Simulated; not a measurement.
C11H11ORu at 3 levels of theory: results, times and hardware

C11H11ORu has 24 atoms, and is taken here as neutral and with spin multiplicity 2. A run at the PBE0-D4/def2-TZVP level (478 basis functions) needed 11 min, on 4 threads of an Intel Xeon Platinum 8488C (Sapphire Rapids).

Neighbour distances include: Ru–C 2.18 to 2.30 Å, C–O 1.34 Å, C–C 1.43 to 1.44 Å, O–H 0.98 Å. Single points, computed with an electronic-structure code. Settings: def2-TZVP (478 functions); unrestricted; no search from other starts; core potential. Each run used 4 threads of an Intel Xeon Platinum 8488C (Sapphire Rapids).

Method     Energy (hartree)  Wall time  Notes
PBE-D4     −595.53578        73 s       started from an earlier run
r²SCAN-D4  −595.87133        2.7 min    started from an earlier run
PBE0-D4    −595.52375        11 min

No ratio to PBE-D4 is drawn for r²SCAN-D4 or PBE0-D4, because of different settings or a start from an earlier run.

The PBE0-D4 run was launched with:
    dft run in.yaml --threads 4 --pin off --events-out ev --progress --plain --max-ram 9574MiB

Times are wall-clock times, each measured once on a shared host, where other jobs can slow it. The times of the program are those of a development build of December 2026. The results hold for the settings shown, and need not be converged.
